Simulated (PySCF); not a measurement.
What BP86 and ωB97X cost for C4LuN4

C4LuN4 has 9 atoms, and is taken here with a charge of −1 and with spin multiplicity 1. A run at the ωB97X level (145 basis functions) needed 23 s in PySCF, on 4 threads of an Intel Xeon at 2.5 GHz (Skylake/Cascade Lake), building on an earlier run. Every run below took under a minute.

Neighbour distances: Lu–N 2.20 Å, C–N 1.18 Å. Single points with forces, run with PySCF 2.14.0. Settings: Lu lcecp-1-SVP with ECP60, N def2-SVP, C def2-SVP (145 functions); density fitting; 14 f electrons in the core, outside the multiplicity; started from an earlier run. Each one ran with 4 threads of an Intel Xeon at 2.5 GHz (Skylake/Cascade Lake).

Method  Energy (hartree)  HOMO–LUMO gap (eV)  Wall time
BP86    −411.35010        4.69                19 s
ωB97X   −411.21347        12.11               23 s

No ratio is drawn from the two times, because of a start from an earlier run.

The ωB97X run was launched with:
    OMP_NUM_THREADS=4 python run.py

Each time is the wall time of a single run on a host shared with other jobs, which makes it rough. Results belong to these settings; their convergence is not shown here.
